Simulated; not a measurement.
# AlGeSiH5F at 2 levels of theory: results, times and hardware

AlGeSiH5F has 9 atoms, and is taken here with a charge of +1 and with spin multiplicity 1. A run at the r²SCAN-D4/def2-SVP level (107 basis functions) needed 1.4 s, on 2 threads of an Intel Xeon 6975P-C (Granite Rapids). Every run below took under ten seconds.

Neighbour distances include: Ge–Si 2.52 Å, Al–Ge 2.57 Å, Al–F 1.66 Å, Si–H 1.47 to 1.48 Å. Single points, computed with an electronic-structure code. Each run used 2 threads of an Intel Xeon 6975P-C (Granite Rapids).

| Method | Basis | Energy (hartree) | HOMO–LUMO gap (eV) | Wall time | Notes |
| --- | --- | --- | --- | --- | --- |
| r²SCAN-D4 | def2-SVP (107 functions) | −2710.90506 | 2.46 | 1.4 s | no search from other starts |
| HF | STO-3G (46 functions) | −2677.12288 | – | 0.18 s |  |

No ratio is drawn from the two times, since the runs differ in settings.

The r²SCAN-D4/def2-SVP run was launched with `dft run input.yaml --threads 2 --pin off --max-ram 4350MiB --events-out events.jsonl --progress --plain --runs-dir runs`.

Each time is the wall time of a single run on a shared host, where other jobs can slow it. The program was a development build of December 2026, and later builds may differ in speed. Unless noted, its times include a search for a lower state from other starts. The results hold for the settings shown, and need not be converged.
